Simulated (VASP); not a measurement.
# ZrAl3Si3: results and run times by method

The system is a crystal of composition ZrAl3Si3. A run at the r²SCAN level (7 atoms, 8×8×8 k mesh) took 5.1 min in VASP, with 1 MPI rank on an AMD EPYC (Zen 5).

Cell: 7 atoms, space group Pm-3m, edges of 5.269 Å, angles of 90°, 20.90 Å³ per atom. Single points, run with VASP 6.6.1. Settings: an 8×8×8 k mesh; no spin polarisation.
- PBE (plane waves to 500 eV with PAW (Al, Si, Zr_sv); also fields on a grid): 2.5 min with 1 MPI rank on an Intel Xeon Platinum 8259CL (Cascade Lake); no gap, pressure 0.0 GPa
- r²SCAN (plane waves to 550 eV with PAW (Al, Si, Zr_sv)): 5.1 min with 1 MPI rank on an AMD EPYC (Zen 5); no gap, pressure −0.6 GPa

No cost ratio is given, since the runs differ in hardware and settings. The time of r²SCAN includes a first step with PBE, which took 71 s.

Each step of the r²SCAN run was launched with `mpirun -np 1 vasp_std > vasp.out`.

Times are wall-clock times, each measured once on a host shared with other jobs, which makes it rough. The results hold for the settings shown, and need not be converged.
